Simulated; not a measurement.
# Timings for C5H7FNO: r²SCAN, CCSD(T) and more

C5H7FNO (SMILES C[n+]1ccoc1CF) has 15 atoms, and is taken here with a charge of +1 and with spin multiplicity 1. A run at the CCSD(T)/def2-SVP level (147 basis functions) finished in 41 s, on 4 threads of an Arm Neoverse V1. Every run below took under a minute.

Neighbour distances include: C–F 1.36 Å, C–O 1.32 to 1.37 Å, C–N 1.33 to 1.48 Å, C–C 1.35 to 1.50 Å. Single points, computed with an electronic-structure code. Each run used 4 threads of an Arm Neoverse V1.
- MP2 (def2-TZVPP, 346 functions; 8 frozen orbitals): 9.6 s; energy −423.55053 hartree, correlation energy −1.47079 hartree
- CCSD(T) (def2-SVP, 147 functions; 8 frozen orbitals): 41 s; energy −422.86412 hartree, correlation energy −1.27484 hartree

No cost ratio is given, since the runs differ in settings.

Another geometry was used too. Neighbour distances include: C–F 1.35 Å, C–O 1.31 to 1.35 Å, C–N 1.33 to 1.44 Å, C–C 1.35 to 1.49 Å. Single point, computed with an electronic-structure code. Settings: def2-SVP (147 functions); no search from other starts. r²SCAN-D4 took 2.0 s on 4 threads of an Arm Neoverse V1. Result: energy −423.74749 hartree.

The CCSD(T)/def2-SVP run was launched with `dft run input.yaml --threads 4 --pin off --max-ram 7830MiB --events-out events.jsonl --progress --plain --runs-dir runs`.

Each time is the wall time of a single run on a host shared with other jobs, which makes it rough. The program was a development build of December 2026, and later builds may differ in speed. Unless noted, its times include a search for a lower state from other starts. Results belong to these settings; their convergence is not shown here.
